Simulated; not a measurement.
# InAlH4: results and run times by method

InAlH4 (SMILES [AlH2][InH2]) has 6 atoms, and is taken here as neutral and with spin multiplicity 1. A run at the CCSD(T)/def2-TZVPP level (148 basis functions) took 19 s, on 2 threads of an Arm Neoverse V1. Every run below took under a minute.

Neighbour distances: In–Al 2.66 Å, In–H 1.74 Å, Al–H 1.59 Å. Single points, run with an electronic-structure code. Settings: def2-TZVPP (148 functions); core potential. Each one ran with 2 threads of an Arm Neoverse V1.
- PBE-D4: 1.6 s; energy −434.78285 hartree
- r²SCAN-D4: 3.1 s; energy −434.96693 hartree
- B3LYP-D4: 2.4 s; energy −435.03257 hartree
- PBE0-D4: 2.1 s; energy −434.81016 hartree, HOMO–LUMO gap 4.73 eV
- ωB97M-V: 8.0 s; energy −434.84164 hartree
- CCSD(T) (9 frozen orbitals): 19 s; energy −433.83676 hartree, correlation energy −0.41318 hartree

On like hardware and at like settings, r²SCAN-D4 took about 1.9 times as long as PBE-D4, ωB97M-V about 5.0 times and CCSD(T) about 12 times.

The CCSD(T) run was launched with `dft run in.yaml --threads 2 --pin off --events-out ev --progress --plain --max-ram 4352MiB`.

Times are wall-clock times, each measured once on a shared host, where other jobs can slow it. The times of the program are those of a development build of December 2026. Unless noted, its times include a search for a lower state from other starts. Results belong to these settings; their convergence is not shown here.
